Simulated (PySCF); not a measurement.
# C7H9FGe at 2 levels of theory: results, times and hardware

C7H9FGe (SMILES C=C(C)[C]1=C(F)C=[CH][GeH2]1) has 18 atoms, and is taken here as neutral and with spin multiplicity 1. An NMR calculation at the PBE0/pcSseg-1 level (222 basis functions) took 2.1 min in PySCF, on 1 thread of an Intel Xeon at 2.5 GHz.

Neighbour distances include: Ge–C 1.95 to 1.96 Å, C–F 1.34 Å, C–C 1.35 to 1.50 Å, Ge–H 1.54 Å. NMR calculations, computed with PySCF 2.14.0 (with in-house routines). Settings: pcSseg-1 (222 functions); density fitting. Each run used 1 thread of an Intel Xeon at 2.5 GHz.

| Method | Mean C shielding (ppm) | Mean H shielding (ppm) | HOMO–LUMO gap (eV) | Wall time | Notes |
| --- | --- | --- | --- | --- | --- |
| KT3 | 68.3 | 27.11 | 2.72 | 2.7 min |  |
| PBE0 | 59.7 | 26.79 | 4.48 | 2.1 min | continuum solvent, chloroform |

No ratio is drawn from the two times, since the runs differ in settings.

Each time is the wall time of a single run on a shared host, where other jobs can slow it. The results hold for the settings shown, and need not be converged.
